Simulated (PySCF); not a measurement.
# C13H9FO2 at 2 levels of theory: results, times and hardware

C13H9FO2 (SMILES O=C(F)c1ccc(Oc2ccccc2)cc1) has 25 atoms, and is taken here as neutral and with spin multiplicity 1. An NMR calculation at the PBE0/pcSseg-2 level (702 basis functions) finished in 74 s in PySCF, on 2 threads of an Arm Neoverse V1. Every run below took under five minutes.

Neighbour distances: C–F 1.34 Å, C–O 1.19 to 1.37 Å, C–C 1.38 to 1.47 Å, C–H 1.09 Å. NMR calculations, run with PySCF 2.14.0 (with in-house routines). Settings: pcSseg-2 (702 functions); density fitting. Each run used 2 threads of an Arm Neoverse V1.

| Method | Mean C shielding (ppm) | Mean H shielding (ppm) | HOMO–LUMO gap (eV) | Wall time |
| --- | --- | --- | --- | --- |
| KT3 | 50.5 | 24.05 | 3.68 | 41 s |
| PBE0 | 41.7 | 23.64 | 5.45 | 74 s |

No cost ratio is given, since the runs differ in settings.

Times are wall-clock times, each measured once on a host shared with other jobs, which makes it rough. Results belong to these settings; their convergence is not shown here.
